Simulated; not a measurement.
# GeSi2H3S: results and run times by method

GeSi2H3S has 7 atoms, and is taken here with a charge of +1 and with spin multiplicity 1. A run at the r²SCAN-D4/def2-SVP level (101 basis functions) needed 1.4 s, on 2 threads of an Intel Xeon 6975P-C (Granite Rapids). Every run below took under ten seconds.

Neighbour distances: Ge–S 2.20 Å, Ge–Si 2.52 Å, Si–S 2.23 Å, Si–H 1.48 to 1.52 Å. Single points, run with an electronic-structure code. Hardware for each run: 2 threads of an Intel Xeon 6975P-C (Granite Rapids).
- r²SCAN-D4 (def2-SVP, 101 functions; no search from other starts): 1.4 s; energy −3055.01164 hartree, HOMO–LUMO gap 1.93 eV
- HF (STO-3G, 48 functions): 0.28 s; energy −3017.65163 hartree

No cost ratio is given, since the runs differ in settings.

The r²SCAN-D4/def2-SVP run was launched with `dft run input.yaml --threads 2 --pin off --max-ram 4350MiB --events-out events.jsonl --progress --plain --runs-dir runs`.

Times are wall-clock times, each measured once on a shared host, where other jobs can slow it. The times of the program are those of a development build of December 2026. Unless noted, its times include a search for a lower state from other starts. Results belong to these settings; their convergence is not shown here.
